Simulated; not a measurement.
# Timings for Li6H7: PBE, PBE0 and more

Li6H7 has 13 atoms, and is taken here with a charge of +1 and with spin multiplicity 3, which need not be its ground state. A run at the PBE0-D4/def2-TZVP level (126 basis functions) took 3.8 s, on 2 threads of an Arm Neoverse V2. Every run below took under ten seconds.

Neighbour distances: Li–Li 2.45 to 2.83 Å, Li–H 1.79 to 1.98 Å, H–H 0.75 Å. No bond of normal length joins Li6H5 and H2, which come within 2.04 Å. Single points, run with an electronic-structure code. Settings: def2-TZVP (126 functions); unrestricted; no search from other starts. Hardware for each run: 2 threads of an Arm Neoverse V2.

| Method | Energy (hartree) | Wall time | Notes |
| --- | --- | --- | --- |
| PBE-D4 | −48.91361 | 3.1 s | started from an earlier run |
| r²SCAN-D4 | −49.03234 | 6.0 s | started from an earlier run |
| PBE0-D4 | −48.93605 | 3.8 s |  |

No ratio to PBE-D4 is drawn for r²SCAN-D4 or PBE0-D4, because of different settings or a start from an earlier run.

The PBE0-D4 run was launched with `dft run in.yaml --threads 2 --pin off --events-out ev --progress --plain --max-ram 4352MiB`.

Each time is the wall time of a single run on a shared host, where other jobs can slow it. The program was a development build of December 2026, and later builds may differ in speed. The results hold for the settings shown, and need not be converged.
